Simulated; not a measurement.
# What PBE and r²SCAN cost for BiTe3

The system is a crystal of composition BiTe3. A run at the r²SCAN level (4 atoms, 8×8×8 k mesh) finished in 17 s, on 1 thread of an Intel Xeon Platinum 8259CL (Cascade Lake). Every run below took under five minutes.

Cell: 4 atoms, space group Im-3m, edges of 5.586 Å, angles of 109.5°, 33.54 Å³ per atom. Single points with forces and stress, run with an electronic-structure code. Settings: an 8×8×8 k mesh; no spin polarisation.
- PBE (plane waves to 420 eV with PAW; also bands on a path, DOS, Bader charges and populations): 88 s on 1 thread of an Arm Neoverse N1; no gap, pressure 0.0 GPa
- r²SCAN (plane waves to 500 eV with PAW): 17 s on 1 thread of an Intel Xeon Platinum 8259CL (Cascade Lake); no gap, pressure −0.7 GPa

No ratio is drawn from the two times, since the runs differ in hardware and settings.

The r²SCAN run was launched with `dft run input.yaml --threads 1 --pin off --max-ram 2560MiB --backend cpu --events-out ev --progress --plain --runs-dir out`.

Times are wall-clock times, each measured once on a shared host, where other jobs can slow it. The times of the program are those of a development build of December 2026. Results belong to these settings; their convergence is not shown here.
